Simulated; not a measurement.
The cost of calculations on C6H9

C6H9 (SMILES [CH2]C([CH2+])C(=C)[CH2-]) has 15 atoms, and is taken here as neutral and with spin multiplicity 2. A run at the B2PLYP/def2-TZVPPD level needed 37 s, on 8 threads of an Arm Neoverse V2. Every run below took under five minutes.

Neighbour distances: C–C 1.37 to 1.52 Å, C–H 1.08 to 1.11 Å. Single points, computed with an electronic-structure code. Settings: def2-TZVPPD; unrestricted. Hardware for each run: 8 threads of an Arm Neoverse V2.

Method     Energy (hartree)  Wall time  Notes
LDA        −231.71966        13 s
PBE-D4     −233.63178        19 s
r²SCAN-D4  −233.81680        33 s
B3LYP-D4   −233.97818        25 s
PBE0-D4    −233.66800        24 s
ωB97M-V    −233.81837        75 s
B2PLYP     −233.72154        37 s       6 frozen orbitals

No ratio to PBE-D4 is drawn for the higher levels, because of searches for a lower state. ⟨S²⟩ of the unrestricted determinant reaches 1.81, against 0.75 for a pure spin state.

The B2PLYP run was launched with:
    dft run input.yaml --threads 8 --pin off --max-ram 22528MiB --backend cpu --events-out ev --progress --plain --runs-dir out

Each time is the wall time of a single run on a shared host, where other jobs can slow it. The program was a development build of December 2026, and later builds may differ in speed. Unless noted, its times include a search for a lower state from other starts. The results hold for the settings shown, and need not be converged.
